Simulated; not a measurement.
# The cost of calculations on C5H6AlF3

C5H6AlF3 (SMILES C#[C][Al]([CH3])[CH2]C(F)(F)F) has 15 atoms, and is taken here as neutral and with spin multiplicity 1. A run at the CCSD(T)/def2-SVP level (160 basis functions) took 2.0 min, on 2 threads of an Arm Neoverse V1. Every run below took under five minutes.

Neighbour distances: Al–C 1.92 to 1.97 Å, C–F 1.34 to 1.35 Å, C–C 1.22 to 1.49 Å, C–H 1.08 to 1.10 Å. Single points, computed with an electronic-structure code. Each one ran with 2 threads of an Arm Neoverse V1.

| Method | Basis | Energy (hartree) | Correlation energy (hartree) | Wall time | Notes |
| --- | --- | --- | --- | --- | --- |
| MP2 | def2-TZVPP (374 functions) | −734.88973 | −1.61715 | 23 s | 13 frozen orbitals |
| CCSD(T) | def2-SVP (160 functions) | −733.95509 | −1.35798 | 2.0 min | 13 frozen orbitals |

No ratio is drawn from the two times, since the runs differ in settings.

Another geometry was used too. Neighbour distances: Al–C 1.94 to 2.04 Å, C–F 1.35 Å, C–C 1.21 to 1.49 Å, C–H 1.06 to 1.10 Å. Single point, run with an electronic-structure code. Settings: def2-SVP (160 functions); no search from other starts. r²SCAN-D4 took 4.5 s on 2 threads of an Arm Neoverse V1. Result: energy −735.35668 hartree, HOMO–LUMO gap 4.98 eV.

The CCSD(T)/def2-SVP run was launched with `dft run input.yaml --threads 2 --pin off --max-ram 5220MiB --events-out events.jsonl --progress --plain --runs-dir runs`.

Each time is the wall time of a single run on a host shared with other jobs, which makes it rough. The times of the program are those of a development build of December 2026. Unless noted, its times include a search for a lower state from other starts. Results belong to these settings; their convergence is not shown here.
